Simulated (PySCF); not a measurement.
# C5H15PSi: results and run times by method

C5H15PSi (SMILES CCCC(C)[SiH2]P) has 22 atoms, and is taken here as neutral and with spin multiplicity 1. An NMR calculation at the PBE0/pcSseg-1 level (208 basis functions) needed 35 s in PySCF, on 1 thread of an Arm Neoverse V2.

Neighbour distances include: Si–P 2.24 Å, Si–C 1.91 Å, C–C 1.52 to 1.53 Å, P–H 1.38 Å. NMR calculation, run with PySCF 2.14.0 (with in-house routines). Settings: pcSseg-1 (208 functions); density fitting; continuum solvent, dichloromethane. PBE0 took 35 s on 1 thread of an Arm Neoverse V2. Result: mean C shielding 160.5 ppm, mean H shielding 30.12 ppm, HOMO–LUMO gap 8.13 eV.

Another geometry was used too. Neighbour distances include: Si–P 2.21 Å, Si–C 1.93 Å, C–C 1.53 to 1.55 Å, P–H 1.40 Å. Single point, run with PySCF 2.14.0 (with in-house routines). Settings: pcseg-1 (181 functions); density fitting; continuum solvent, benzene. r²SCAN took 22 s on 1 thread of an Arm Neoverse V2. Result: energy −830.15146 hartree, HOMO–LUMO gap 6.49 eV, dipole 0.95 D.

Times are wall-clock times, each measured once on a host shared with other jobs, which makes it rough. The results hold for the settings shown, and need not be converged.
